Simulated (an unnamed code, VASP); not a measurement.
# What HSE06 cost for Ga4Al2As6

The system is an interface cell of composition Ga4Al2As6. A run at the HSE06 level (12 atoms, 4×4×1 k mesh) finished in 65 s in the unnamed code, on 7 threads of an Arm Neoverse V2.

Cell: 12 atoms, edges of 4.002, 4.002 and 16.982 Å, angles of 90°. Single points with forces, populations and analysis of states, computed with the unnamed code. Settings: a 4×4×1 k mesh; no spin polarisation. Each run used 7 threads of an Arm Neoverse V2.

| Method | Basis | Gap (eV) | Largest force (eV/Å) | Wall time |
| --- | --- | --- | --- | --- |
| r²SCAN | PAW, 500 eV | 1.43 | 0.050 | 7.9 s |
| HSE06 | PAW, 420 eV | 1.82 | 0.069 | 65 s |

No cost ratio is given, since the runs differ in settings.

The cell is the same as above. Single points with forces and stress, computed with VASP 6.6.1. Settings: no spin polarisation. Each run used 1 MPI rank on an AMD EPYC (Zen 5).

| Method | Basis | k mesh | Gap (eV) | Largest force (eV/Å) | Notes |
| --- | --- | --- | --- | --- | --- |
| PBEsol | PAW (Al, As, Ga_d), 400 eV | 6×6×1 | 0.86 | 0.008 |  |
| r²SCAN | PAW (Al, As, Ga_d), 440 eV | 4×4×1 | 1.41 | 0.069 | also fields on a grid |

The HSE06 run was launched with `dft run in.yaml --threads 7 --pin off --max-ram 13300MiB --runs-dir r --events-out ev --progress --plain`.

Times are wall-clock times, each measured once on a host shared with other jobs, which makes it rough. The times of the unnamed code are those of a development build of December 2026. Gaps lie between the cell's highest filled and lowest empty level on the k mesh. The results hold for the settings shown, and need not be converged.
